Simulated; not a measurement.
How long does CCSD(T) take for GaAsH?

GaAsH has 3 atoms, and is taken here with a charge of +1 and with spin multiplicity 1. A run at the CCSD(T)/def2-QZVPP level (208 basis functions) needed 41 s, on 1 thread of an Arm Neoverse V2.

Neighbour distances: Ga–As 2.22 Å, Ga–H 1.56 Å. Single points, run with an electronic-structure code.

Method   Basis                       Energy (hartree)  Correlation energy (hartree)  Wall time  Hardware                         Notes
PBE      cc-pVTZ (100 functions)     −4160.44514       –                             11 s       1 thread, AMD EPYC 7R13 (Zen 3)  unrestricted
B97M-V   cc-pVTZ (100 functions)     −4160.28904       –                             56 s       1 thread, AMD EPYC 7R13 (Zen 3)  unrestricted
r²SCAN   cc-pVTZ (100 functions)     −4161.05329       –                             39 s       1 thread, AMD EPYC 7R13 (Zen 3)  unrestricted; also forces
HF       cc-pVTZ (100 functions)     −4157.83582       –                             6.5 s      1 thread, AMD EPYC 7R13 (Zen 3)  unrestricted
B3LYP    cc-pVTZ (100 functions)     −4161.16913       –                             14 s       1 thread, AMD EPYC 7R13 (Zen 3)  unrestricted
PBE0     cc-pVTZ (100 functions)     −4160.55061       –                             17 s       1 thread, AMD EPYC 7R13 (Zen 3)  unrestricted; also forces
ωB97M-V  cc-pVTZ (100 functions)     −4160.84687       –                             57 s       1 thread, AMD EPYC 7R13 (Zen 3)  unrestricted; also forces
B2PLYP   cc-pVTZ (100 functions)     −4160.24986       –                             17 s       1 thread, AMD EPYC 7R13 (Zen 3)  28 frozen orbitals; unrestricted
RPA@PBE  cc-pVTZ (100 functions)     −4158.08323       −0.29061                      17 s       1 thread, AMD EPYC 7R13 (Zen 3)  28 frozen orbitals; unrestricted
CCSD(T)  cc-pVTZ (100 functions)     −4157.97714       −0.18822                      11 s       1 thread, AMD EPYC 7R13 (Zen 3)  28 frozen orbitals; also forces
CCSD(T)  def2-QZVPP (208 functions)  −4157.99248       −0.19825                      41 s       1 thread, Arm Neoverse V2        28 frozen orbitals

No ratio to PBE/cc-pVTZ is drawn for the higher levels, because of different hardware or settings or searches for a lower state. ⟨S²⟩ of the unrestricted determinant reaches 1.02, against 0.00 for a pure spin state.

The CCSD(T)/def2-QZVPP run was launched with:
    dft run in.yaml --threads 1 --pin off --events-out ev --progress --plain --max-ram 2393MiB

Each time is the wall time of a single run on a host shared with other jobs, which makes it rough. The program was a development build of December 2026, and later builds may differ in speed. Unless noted, its times include a search for a lower state from other starts. The results hold for the settings shown, and need not be converged.
